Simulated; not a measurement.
# GeSiHO at 13 levels of theory: results, times and hardware

GeSiHO has 4 atoms, and is taken here as neutral and with spin multiplicity 6, which need not be its ground state. A run at the CCSDT(Q)/cc-pVTZ level (121 basis functions) took 89 s, on one NVIDIA H100 GPU and 2 threads of an AMD EPYC 7R13 (Zen 3).

Neighbour distances: Ge–O 1.78 Å, Si–O 1.64 Å, Ge–H 1.56 Å. Single points, run with an electronic-structure code.

| Method | Basis | Energy (hartree) | Correlation energy (hartree) | Wall time | Hardware | Notes |
| --- | --- | --- | --- | --- | --- | --- |
| PBE | cc-pVTZ (121 functions) | −2441.61570 | – | 8.0 s | 1 × NVIDIA H100 + 2 threads, AMD EPYC 7R13 (Zen 3) | unrestricted |
| B97M-V | cc-pVTZ (121 functions) | −2441.65676 | – | 12 s | 1 × NVIDIA H100 + 2 threads, AMD EPYC 7R13 (Zen 3) | unrestricted |
| r²SCAN | cc-pVTZ (121 functions) | −2442.09991 | – | 6.5 s | 1 × NVIDIA H100 + 2 threads, AMD EPYC 7R13 (Zen 3) | unrestricted |
| HF | cc-pVTZ (121 functions) | −2439.67170 | – | 3.2 s | 1 thread, AMD EPYC 7R13 (Zen 3) | unrestricted |
| B3LYP | cc-pVTZ (121 functions) | −2442.21452 | – | 6.5 s | 1 × NVIDIA H100 + 2 threads, AMD EPYC 7R13 (Zen 3) | unrestricted |
| PBE0 | cc-pVTZ (121 functions) | −2441.69660 | – | 5.5 s | 1 × NVIDIA H100 + 2 threads, AMD EPYC 7R13 (Zen 3) | unrestricted |
| ωB97M-V | cc-pVTZ (121 functions) | −2441.98915 | – | 9.5 s | 1 × NVIDIA H100 + 2 threads, AMD EPYC 7R13 (Zen 3) | unrestricted |
| B2PLYP | cc-pVTZ (121 functions) | −2441.57694 | – | 8.5 s | 1 × NVIDIA H100 + 2 threads, AMD EPYC 7R13 (Zen 3) | 20 frozen orbitals; unrestricted |
| MP2 | cc-pVDZ (64 functions) | −2439.82253 | −0.27825 | 6.5 s | 1 thread, AMD EPYC 7R43 (Zen 3) | 20 frozen orbitals; restricted open-shell |
| RPA@PBE | cc-pVTZ (121 functions) | −2440.24500 | −0.63091 | 10 s | 1 × NVIDIA H100 + 2 threads, AMD EPYC 7R13 (Zen 3) | 20 frozen orbitals; unrestricted |
| MRCISD+Q(13,11) | cc-pVDZ (64 functions) | −2439.84953 | – | 35 s | 1 thread, AMD EPYC 7R43 (Zen 3) | frozen core; restricted open-shell |
| CCSD(T) | cc-pVTZ (121 functions) | −2440.05693 | −0.38520 | 7.5 s | 1 × NVIDIA H100 + 2 threads, AMD EPYC 7R13 (Zen 3) | 20 frozen orbitals; unrestricted |
| CCSDT(Q) | cc-pVTZ (121 functions) | −2440.05861 | −0.38687 | 89 s | 1 × NVIDIA H100 + 2 threads, AMD EPYC 7R13 (Zen 3) | 20 frozen orbitals; unrestricted |

No ratio to PBE/cc-pVTZ is drawn for the higher levels, because of different hardware or settings or searches for a lower state. CCSDT(Q)/cc-pVTZ lies 1.68 millihartree below CCSD(T)/cc-pVTZ.

The CCSDT(Q)/cc-pVTZ run was launched with `dft run in.yaml --threads 2 --pin off --events-out ev --progress --plain --max-ram 24576MiB --backend cuda --devices 0, --max-vram 18GiB`.

Each time is the wall time of a single run on a host shared with other jobs, which makes it rough. Other jobs may have used the GPU too. The program was a development build of December 2026, and later builds may differ in speed. Unless noted, its times include a search for a lower state from other starts. The results hold for the settings shown, and need not be converged.
